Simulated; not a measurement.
# Sn3Si2: results and run times by method

Sn3Si2 has 5 atoms, and is taken here as neutral and with spin multiplicity 1. A run at the CCSD(T)/def2-SVP level (114 basis functions) needed 13 s, on 4 threads of an Arm Neoverse V2, building on an earlier run. Every run below took under a minute.

Neighbour distances: Sn–Sn 2.84 Å, Sn–Si 2.57 to 2.62 Å, Si–Si 2.30 Å. Single points, computed with an electronic-structure code. Settings: no search from other starts. Each run used 4 threads of an Arm Neoverse V2.

| Method | Basis | Energy (hartree) | Correlation energy (hartree) | HOMO–LUMO gap (eV) | Dipole (D) | Wall time | Notes |
| --- | --- | --- | --- | --- | --- | --- | --- |
| PBE-D4 | def2-TZVP (224 functions) | −1221.73042 | – | 1.69 | – | 2.8 s | core potential; started from an earlier run |
| r²SCAN-D4 | def2-TZVP (224 functions) | −1222.18377 | – | 1.85 | – | 7.5 s | core potential; started from an earlier run |
| HF | STO-3G (99 functions) | −18461.02750 | – | 7.23 | – | 1.6 s |  |
| CAM-B3LYP-D4 | def2-TZVP (224 functions) | −1221.91376 | – | 4.61 | – | 6.5 s | core potential; started from an earlier run |
| HSE06-D4 | def2-TZVP (224 functions) | −1221.76735 | – | 2.21 | – | 6.0 s | core potential; started from an earlier run |
| PBE0-D4 | def2-TZVP (224 functions) | −1221.78215 | – | 2.91 | 1.27 | 9.0 s | core potential; started from an earlier run; also forces |
| MP2 | def2-TZVP (224 functions) | −1219.15380 | −1.20873 | – | – | 6.5 s | 22 frozen orbitals; core potential; started from an earlier run |
| RPA@PBE | def2-TZVP (224 functions) | −1219.51354 | −1.63621 | – | – | 9.5 s | 22 frozen orbitals; core potential; started from an earlier run |
| CCSD(T) | def2-SVP (114 functions) | −1218.28658 | −0.55936 | – | – | 13 s | 22 frozen orbitals; core potential; started from an earlier run |

No ratio to PBE-D4/def2-TZVP is drawn for the higher levels, because of different settings or a start from an earlier run.

The CCSD(T)/def2-SVP run was launched with `dft run in.yaml --threads 4 --pin off --events-out ev --progress --plain --max-ram 4787MiB`.

Times are wall-clock times, each measured once on a host shared with other jobs, which makes it rough. The program was a development build of December 2026, and later builds may differ in speed. Results belong to these settings; their convergence is not shown here.
